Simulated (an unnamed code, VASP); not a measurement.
# InBiTe3 at 2 levels of theory: results, times and hardware

The system is a crystal of composition InBiTe3. A relaxation of cell and atoms at the r²SCAN+rVV10 level (5 atoms, 4×4×4 k mesh) finished in 56 s in the unnamed code, on 2 threads of an Intel Xeon Platinum 8259CL (Cascade Lake).

Starting cell: 5 atoms, space group Pm-3m, edges of 5.879 Å, angles of 90°, 40.64 Å³ per atom. Relaxation of cell and atoms, computed with the unnamed code. Settings: plane waves to 500 eV with PAW; a 4×4×4 k mesh; no spin polarisation. r²SCAN+rVV10 took 56 s on 2 threads of an Intel Xeon Platinum 8259CL (Cascade Lake). Result: relaxed volume 41.21 Å³/atom, no gap.

The cell is the same as at the start above. Single point, computed with VASP 6.6.1. Settings: plane waves to 500 eV with PAW (Bi_d, In_d, Te); a 4×4×4 k mesh; no spin polarisation; PBEsol with 1 MPI rank on an AMD EPYC (Zen 5). Result: no gap, pressure 0.0 GPa.

The r²SCAN+rVV10 run was launched with `dft run input.yaml --threads 2 --pin off --max-ram 2211MiB --backend cpu --events-out ev --progress --plain --runs-dir out`.

Each time is the wall time of a single run on a shared host, where other jobs can slow it. The unnamed code was a development build of December 2026, and later builds may differ in speed. The results hold for the settings shown, and need not be converged.
